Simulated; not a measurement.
# Yb2Sn3 at 2 levels of theory: results, times and hardware

The system is a crystal of composition Yb2Sn3. A run at the r²SCAN level (10 atoms, 6×6×4 k mesh) took 66 s, on 1 thread of an Intel Xeon 6975P-C (Granite Rapids). Every run below took under five minutes.

Cell: 10 atoms, space group P6/mmm, edges of 6.481, 6.481 and 8.003 Å, angles of 90°, 90° and 120°, 29.11 Å³ per atom. Single points with forces and stress, computed with an electronic-structure code. Settings: a 6×6×4 k mesh; no spin polarisation. Each one ran with 1 thread of an Intel Xeon 6975P-C (Granite Rapids).
- PBE (plane waves to 420 eV with PAW): 19 s; no gap, pressure 0.0 GPa, largest force 0.009 eV/Å
- r²SCAN (plane waves to 500 eV with PAW): 66 s; no gap, pressure −1.3 GPa, largest force 0.004 eV/Å

No ratio is drawn from the two times, since the runs differ in settings.

The r²SCAN run was launched with `dft run input.yaml --threads 1 --pin off --max-ram 2560MiB --backend cpu --events-out ev --progress --plain --runs-dir out`.

Times are wall-clock times, each measured once on a shared host, where other jobs can slow it. The program was a development build of December 2026, and later builds may differ in speed. Results belong to these settings; their convergence is not shown here.
